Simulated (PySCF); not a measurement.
# C5H4NO at 4 levels of theory: results, times and hardware

C5H4NO (SMILES O=c1c[c]cc[nH]1) has 11 atoms, and is taken here as neutral and with spin multiplicity 2. A run at the PBE0-D3(BJ)/def2-TZVP level (241 basis functions) needed 25 s in PySCF, on 1 thread of an Intel Xeon Platinum 8581C (Emerald Rapids).

Neighbour distances include: C–O 1.21 Å, C–N 1.36 to 1.41 Å, C–C 1.34 to 1.46 Å, N–H 1.01 Å. Single points, run with PySCF 2.14.0 (with in-house routines). Settings: def2-TZVP (241 functions); unrestricted; density fitting. Each run used 1 thread of an Intel Xeon Platinum 8581C (Emerald Rapids).

| Method | Energy (hartree) | Dipole (D) | Wall time |
| --- | --- | --- | --- |
| LDA | −320.24437 | 3.92 | 23 s |
| PBE-D3(BJ) | −322.59441 | 3.87 | 27 s |
| BHandHLYP | −322.77165 | 4.35 | 25 s |
| PBE0-D3(BJ) | −322.60040 | 4.12 | 25 s |

At the same numerical settings on the same kind of machine, PBE0-D3(BJ) took about as long as PBE-D3(BJ).

Times are wall-clock times, each measured once on a host shared with other jobs, which makes it rough. The results hold for the settings shown, and need not be converged.
